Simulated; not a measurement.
# What PBE and PBE0 cost for Sn14H18Cl2

Sn14H18Cl2 has 34 atoms, and is taken here with a charge of +1 and with spin multiplicity 2. A run at the PBE0-D4/def2-SVP level (490 basis functions) needed 20 s, on one NVIDIA H100 GPU and 2 threads of an AMD EPYC 7R13 (Zen 3). Every run below took under five minutes.

Neighbour distances: Sn–Sn 2.80 to 2.81 Å, Sn–Cl 2.40 Å, Sn–H 1.72 to 1.73 Å. Single points, run with an electronic-structure code. Settings: def2-SVP (490 functions); unrestricted; no search from other starts; density fitting; core potential. Hardware for each run: one NVIDIA H100 GPU and 2 threads of an AMD EPYC 7R13 (Zen 3).

| Method | Energy (hartree) | Wall time | Notes |
| --- | --- | --- | --- |
| PBE-D4 | −3930.82141 | 11 s | started from an earlier run |
| PBE0-D4 | −3931.04991 | 20 s |  |
| r²SCAN0-D4 | −3931.90637 | 60 s | started from an earlier run |

No ratio to PBE-D4 is drawn for PBE0-D4 or r²SCAN0-D4, because of different settings or a start from an earlier run.

The PBE0-D4 run was launched with `dft run in.yaml --threads 2 --pin off --events-out ev --progress --plain --max-ram 32768MiB --backend cuda --devices 0, --max-vram 18GiB`.

Times are wall-clock times, each measured once on a host shared with other jobs, which makes it rough. Other jobs may have used the GPU too. The program was a development build of December 2026, and later builds may differ in speed. Results belong to these settings; their convergence is not shown here.
